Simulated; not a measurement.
# What HF and r²SCAN cost for CH7OSbSi

CH7OSbSi (SMILES CO[SiH2][SbH2]) has 11 atoms, and is taken here as neutral and with spin multiplicity 1. A run at the r²SCAN-D4/def2-SVP level (107 basis functions) finished in 2.1 s, on 2 threads of an Arm Neoverse V1.

Neighbour distances include: Si–Sb 2.50 Å, Si–O 1.63 Å, C–O 1.39 Å, Sb–H 1.69 Å. Single points, run with an electronic-structure code. Hardware for each run: 2 threads of an Arm Neoverse V1.
- r²SCAN-D4 (def2-SVP, 107 functions; no search from other starts; core potential): 2.1 s; energy −647.10601 hartree
- HF (STO-3G, 53 functions): 0.38 s; energy −6652.30350 hartree

No ratio is drawn from the two times, since the runs differ in settings.

The r²SCAN-D4/def2-SVP run was launched with `dft run input.yaml --threads 2 --pin off --max-ram 4350MiB --events-out events.jsonl --progress --plain --runs-dir runs`.

Times are wall-clock times, each measured once on a host shared with other jobs, which makes it rough. The program was a development build of December 2026, and later builds may differ in speed. Unless noted, its times include a search for a lower state from other starts. The results hold for the settings shown, and need not be converged.
